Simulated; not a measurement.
# What PBE and r²SCAN cost for CuAl3

The system is a crystal of composition CuAl3. A relaxation of cell and atoms at the r²SCAN level (8 atoms, 8×8×8 k mesh) needed 1.8 min, on 1 thread of an Arm Neoverse N1. Every run below took under five minutes.

Starting cell: 8 atoms, space group Pm-3n, edges of 4.908 Å, angles of 90°, 14.78 Å³ per atom. Relaxation of cell and atoms, run with an electronic-structure code. Settings: plane waves to 500 eV with PAW; an 8×8×8 k mesh; no spin polarisation. r²SCAN took 1.8 min on 1 thread of an Arm Neoverse N1. Result: relaxed volume 14.85 Å³/atom, no gap.

Starting cell: 8 atoms, space group Pm-3n, edges of 4.836 Å, angles of 90°, 14.13 Å³ per atom. Relaxation of cell and atoms, computed with an electronic-structure code. Settings: plane waves to 420 eV with PAW; a 4×4×4 k mesh; no spin polarisation. PBE took 6.8 s on 1 thread of an Intel Xeon 6975P-C (Granite Rapids). Result: relaxed volume 15.40 Å³/atom, no gap.

The r²SCAN run was launched with `dft run input.yaml --threads 1 --pin off --max-ram 2560MiB --backend cpu --events-out ev --progress --plain --runs-dir out`.

Times are wall-clock times, each measured once on a host shared with other jobs, which makes it rough. The times of the program are those of a development build of December 2026. The results hold for the settings shown, and need not be converged.
